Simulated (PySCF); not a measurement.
# How long does PBE0 take for C4H12GeSi?

C4H12GeSi (SMILES C=CC[CH]([SiH3])[GeH3]) has 18 atoms, and is taken here as neutral and with spin multiplicity 1. An NMR calculation at the PBE0/pcSseg-1 level (193 basis functions) needed 75 s in PySCF, on 1 thread of an Arm Neoverse N1. Every run below took under five minutes.

Neighbour distances include: Ge–C 1.97 Å, Si–C 1.89 Å, C–C 1.33 to 1.54 Å, Ge–H 1.54 Å. NMR calculations, run with PySCF 2.14.0 (with in-house routines). Settings: pcSseg-1 (193 functions); density fitting. Hardware for each run: 1 thread of an Arm Neoverse N1.
- KT2: 67 s; mean C shielding 107.7 ppm, mean H shielding 27.41 ppm, HOMO–LUMO gap 5.46 eV
- PBE0 (also field gradients and fields on a grid): 75 s; mean C shielding 105.7 ppm, mean H shielding 27.51 ppm, HOMO–LUMO gap 7.61 eV

No ratio is drawn from the two times, since the runs differ in settings.

Each time is the wall time of a single run on a host shared with other jobs, which makes it rough. Results belong to these settings; their convergence is not shown here.
